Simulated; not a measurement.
Timings for BGeH5F: PBE, CCSD(T) and more

BGeH5F has 8 atoms, and is taken here as neutral and with spin multiplicity 2. A run at the CCSD(T)/def2-TZVPP level (180 basis functions) took 2.4 min, on 4 threads of an Arm Neoverse V2. Every run below took under five minutes.

Neighbour distances: Ge–F 1.89 Å, B–Ge 2.08 Å, Ge–H 1.53 to 1.67 Å, B–H 1.19 Å. The geometry comes from a search for a transition state. Single points, run with an electronic-structure code. Settings: unrestricted. Each one ran with 4 threads of an Arm Neoverse V2.

Method     Basis                       Energy (hartree)  Correlation energy (hartree)  Wall time  Notes
LDA        def2-TZVPP (180 functions)  −2200.53127       –                             1.0 s
PBE-D4     def2-TZVPP (180 functions)  −2204.20310       –                             1.8 s
B97M-V     def2-TZVPP (180 functions)  −2204.24828       –                             7.5 s
r²SCAN-D4  def2-TZVPP (180 functions)  −2204.59431       –                             4.1 s
HF         STO-3G (33 functions)       −2176.92163       –                             0.15 s
B3LYP-D4   def2-TZVPP (180 functions)  −2204.72545       –                             2.4 s
PBE0-D4    def2-TZVPP (180 functions)  −2204.26279       –                             2.4 s
ωB97M-V    def2-TZVPP (180 functions)  −2204.48232       –                             8.5 s
PBE-QIDH   def2-TZVPP (180 functions)  −2203.91297       –                             3.5 s      11 frozen orbitals
MP2        def2-QZVPP (353 functions)  −2203.32764       −0.92759                      13 s       11 frozen orbitals
RPA@PBE    def2-TZVPP (180 functions)  −2203.34334       −1.05566                      3.4 s      11 frozen orbitals
CCSD(T)    def2-TZVPP (180 functions)  −2203.03505       −0.68349                      2.4 min    11 frozen orbitals

No ratio to PBE-D4/def2-TZVPP is drawn for the higher levels, because of different settings or searches for a lower state.

The CCSD(T)/def2-TZVPP run was launched with:
    dft run in.yaml --threads 4 --pin off --events-out ev --progress --plain --max-ram 9574MiB

Each time is the wall time of a single run on a shared host, where other jobs can slow it. The times of the program are those of a development build of December 2026. Unless noted, its times include a search for a lower state from other starts. Results belong to these settings; their convergence is not shown here.
